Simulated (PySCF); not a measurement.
# How long does PBE0 take for SiPNH6O2?

SiPNH6O2 (SMILES N[Si](O)(O)P) has 11 atoms, and is taken here as neutral and with spin multiplicity 1. An NMR calculation at the PBE0/pcSseg-1 level (129 basis functions) took 12 s in PySCF, on 1 thread of an Intel Xeon Platinum 8488C (Sapphire Rapids). Every run below took under a minute.

Neighbour distances include: Si–P 2.25 Å, Si–O 1.63 to 1.64 Å, Si–N 1.72 Å, P–H 1.38 Å. NMR calculations, run with PySCF 2.14.0 (with in-house routines). Settings: pcSseg-1 (129 functions); density fitting.

| Method | Mean H shielding (ppm) | HOMO–LUMO gap (eV) | Wall time | Hardware | Notes |
| --- | --- | --- | --- | --- | --- |
| PBE | 30.46 | 5.84 | 14 s | 1 thread, Arm Neoverse V1 |  |
| PBE0 | 30.49 | 7.93 | 12 s | 1 thread, Intel Xeon Platinum 8488C (Sapphire Rapids) | also field gradients |

No ratio is drawn from the two times, since the runs differ in hardware and settings.

Each time is the wall time of a single run on a host shared with other jobs, which makes it rough. Results belong to these settings; their convergence is not shown here.
